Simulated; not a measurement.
# The cost of calculations on ZnHOBr

ZnHOBr has 4 atoms, and is taken here as neutral and with spin multiplicity 1. A run at the CCSD(T)/def2-TZVPP level (157 basis functions) needed 18 s, on 4 threads of an Intel Xeon at 2.5 GHz. Every run below took under a minute.

Neighbour distances: Zn–Br 2.22 Å, Zn–O 1.77 Å, O–H 0.96 Å. The geometry need not be a minimum. Single points, run with an electronic-structure code. Each run used 4 threads of an Intel Xeon at 2.5 GHz.

| Method | Basis | Energy (hartree) | Correlation energy (hartree) | HOMO–LUMO gap (eV) | Wall time | Notes |
| --- | --- | --- | --- | --- | --- | --- |
| LDA | def2-TZVPP (157 functions) | −4422.50133 | – | – | 1.2 s |  |
| PBE-D4 | def2-TZVPP (157 functions) | −4428.75975 | – | – | 1.9 s |  |
| B97M-V | def2-TZVPP (157 functions) | −4428.64504 | – | – | 6.0 s |  |
| r²SCAN-D4 | def2-TZVPP (157 functions) | −4429.42634 | – | – | 3.5 s |  |
| B3LYP-D4 | def2-TZVPP (157 functions) | −4429.57299 | – | – | 3.3 s |  |
| PBE0-D4 | def2-TZVPP (157 functions) | −4428.86522 | – | 6.97 | 3.2 s |  |
| ωB97M-V | def2-TZVPP (157 functions) | −4429.22857 | – | – | 7.0 s |  |
| B2PLYP | def2-TZVPP (157 functions) | −4428.78226 | – | – | 5.0 s | 19 frozen orbitals |
| MP2 | def2-QZVPP (276 functions) | −4427.27318 | −1.39406 | – | 16 s | 19 frozen orbitals |
| RPA@PBE | def2-TZVPP (157 functions) | −4427.10803 | −1.39288 | – | 4.0 s | 19 frozen orbitals |
| CCSD(T) | def2-TZVPP (157 functions) | −4426.79062 | −1.00816 | – | 18 s | 19 frozen orbitals |

At the same numerical settings on the same kind of machine, B2PLYP/def2-TZVPP took about 2.7 times as long as PBE-D4/def2-TZVPP, RPA@PBE/def2-TZVPP about 2.2 times and CCSD(T)/def2-TZVPP about 9.4 times. No ratio to PBE-D4/def2-TZVPP is drawn for MP2/def2-QZVPP, since the runs differ in settings.

The CCSD(T)/def2-TZVPP run was launched with `dft run in.yaml --threads 4 --pin off --events-out ev --progress --plain --max-ram 9574MiB`.

Each time is the wall time of a single run on a shared host, where other jobs can slow it. The times of the program are those of a development build of December 2026. Unless noted, its times include a search for a lower state from other starts. Results belong to these settings; their convergence is not shown here.
